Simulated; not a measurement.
# W2N: results and run times by method

The system is a crystal of composition W2N. A run at the r²SCAN level (6 atoms, 12×12×4 k mesh) needed 23 s, on 1 thread of an Intel Xeon Platinum 8259CL (Cascade Lake). Every run below took under five minutes.

Cell: 6 atoms, space group P6_3/mmc, edges of 2.868, 2.868 and 10.361 Å, angles of 90°, 90° and 120°, 12.30 Å³ per atom. Single points with forces and stress, computed with an electronic-structure code. Settings: a 12×12×4 k mesh; no spin polarisation. Each run used 1 thread of an Intel Xeon Platinum 8259CL (Cascade Lake).

| Method | Basis | Gap (eV) | Pressure (GPa) | Largest force (eV/Å) | Wall time | Notes |
| --- | --- | --- | --- | --- | --- | --- |
| PBE | PAW, 420 eV | none | 0.0 | 0.000 | 1.9 min | also bands on a path, DOS, Bader charges and populations |
| r²SCAN | PAW, 500 eV | none | −5.4 | 0.038 | 23 s |  |

No ratio is drawn from the two times, since the runs differ in settings.

The r²SCAN run was launched with `dft run input.yaml --threads 1 --pin off --max-ram 2560MiB --backend cpu --events-out ev --progress --plain --runs-dir out`.

Times are wall-clock times, each measured once on a host shared with other jobs, which makes it rough. The program was a development build of December 2026, and later builds may differ in speed. The results hold for the settings shown, and need not be converged.
